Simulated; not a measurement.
# How long does CCSD(T) take for BSnPH6?

BSnPH6 has 9 atoms, and is taken here as neutral and with spin multiplicity 1. A run at the CCSD(T)/def2-TZVP level (154 basis functions) finished in 37 s, on 2 threads of an Arm Neoverse V2.

Neighbour distances include: Sn–P 2.53 Å, B–Sn 2.21 Å, Sn–H 1.74 Å, P–H 1.43 Å. Single points, run with an electronic-structure code. Settings: core potential. Hardware for each run: 2 threads of an Arm Neoverse V2.

| Method | Basis | Energy (hartree) | Correlation energy (hartree) | HOMO–LUMO gap (eV) | Dipole (D) | Wall time | Notes |
| --- | --- | --- | --- | --- | --- | --- | --- |
| PBE0 | def2-TZVPD (190 functions) | −583.92747 | – | 4.32 | 2.42 | 6.0 s | also forces |
| CCSD(T) | def2-TZVP (154 functions) | −582.89318 | −0.65834 | – | – | 37 s | 10 frozen orbitals |

No cost ratio is given, since the runs differ in settings.

Another geometry was used too. Neighbour distances include: Sn–P 2.55 Å, B–Sn 2.49 Å, Sn–H 1.87 Å, P–H 1.39 Å. Single point, computed with an electronic-structure code. Settings: def2-SVP (88 functions); no search from other starts; core potential. r²SCAN-D4 took 1.5 s on 2 threads of an Arm Neoverse V2. Result: energy −583.95468 hartree.

The CCSD(T)/def2-TZVP run was launched with `dft run input.yaml --threads 2 --pin off --max-ram 4350MiB --events-out events.jsonl --progress --plain --runs-dir runs`.

Times are wall-clock times, each measured once on a host shared with other jobs, which makes it rough. The times of the program are those of a development build of December 2026. Unless noted, its times include a search for a lower state from other starts. The results hold for the settings shown, and need not be converged.
